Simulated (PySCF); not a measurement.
# C4H10BO2 at 2 levels of theory: results, times and hardware

C4H10BO2 has 17 atoms, and is taken here with a charge of −1 and with spin multiplicity 1. A TDDFT calculation at the B3LYP/def2-SVPD level (226 basis functions) took 61 s in PySCF, on 1 thread of an Arm Neoverse N1.

Neighbour distances include: C–O 1.35 to 1.40 Å, B–O 1.54 Å, C–C 1.56 to 1.60 Å, B–C 1.62 Å. No bond of normal length joins C4H8BO2, H and H, which come within 1.34 Å. TDDFT calculation with polarisability, run with PySCF 2.14.0 (with in-house routines). Settings: def2-SVPD (226 functions); density fitting. B3LYP (5 singlets and 2 triplets) took 61 s on 1 thread of an Arm Neoverse N1. Result: lowest singlet excitation 4.53 eV, HOMO–LUMO gap 5.23 eV.

The geometry is the same as above. NMR calculation with field gradients, run with PySCF 2.14.0 (with in-house routines). Settings: pcSseg-1 (169 functions); density fitting. PBE0 took 38 s on 1 thread of an Arm Neoverse N1. Result: mean C shielding 123.9 ppm, mean H shielding 28.51 ppm, HOMO–LUMO gap 6.55 eV.

Times are wall-clock times, each measured once on a shared host, where other jobs can slow it. Results belong to these settings; their convergence is not shown here.
